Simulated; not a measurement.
# Si3H6: results and run times by method

Si3H6 has 9 atoms, and is taken here as neutral and with spin multiplicity 1. A run at the CCSD(T)/def2-SVP level (84 basis functions) took 2.9 s, on 1 thread of an Arm Neoverse V2.

Neighbour distances: Si–Si 2.41 Å, Si–H 1.49 to 1.50 Å. Single points, run with an electronic-structure code. Settings: def2-SVP (84 functions). Each run used 1 thread of an Arm Neoverse V2.

| Method | Energy (hartree) | Correlation energy (hartree) | Wall time | Notes |
| --- | --- | --- | --- | --- |
| BLYP | −871.70161 | – | 2.0 s |  |
| PBE | −871.26425 | – | 1.7 s |  |
| r²SCAN | −871.64124 | – | 4.2 s |  |
| HF | −869.93766 | – | 0.64 s |  |
| B3LYP | −871.79290 | – | 2.1 s |  |
| PBE0-D4 | −871.36202 | – | 2.2 s |  |
| ωB97M-V | −871.63997 | – | 11 s |  |
| B2PLYP | −871.32966 | – | 3.9 s | 15 frozen orbitals |
| MP2 | −870.22217 | −0.28451 | 0.99 s | 15 frozen orbitals |
| RPA@PBE | −870.49756 | −0.59662 | 4.8 s | 15 frozen orbitals |
| CCSD(T) | −870.29880 | −0.36115 | 2.9 s | 15 frozen orbitals |

At the same numerical settings on the same kind of machine, ωB97M-V took about 6.1 times as long as PBE, B2PLYP about 2.3 times and RPA@PBE about 2.8 times. No ratio to PBE is drawn for MP2 or CCSD(T), because of different settings or a very short run. MP2 gives 79 % of the correlation energy of CCSD(T).

The CCSD(T) run was launched with `dft run run.yaml --threads 1 --pin off --max-ram 3480MiB --events-out events.jsonl --progress --plain --runs-dir runs`.

Each time is the wall time of a single run on a shared host, where other jobs can slow it. The program was a development build of December 2026, and later builds may differ in speed. Unless noted, its times include a search for a lower state from other starts. Results belong to these settings; their convergence is not shown here.
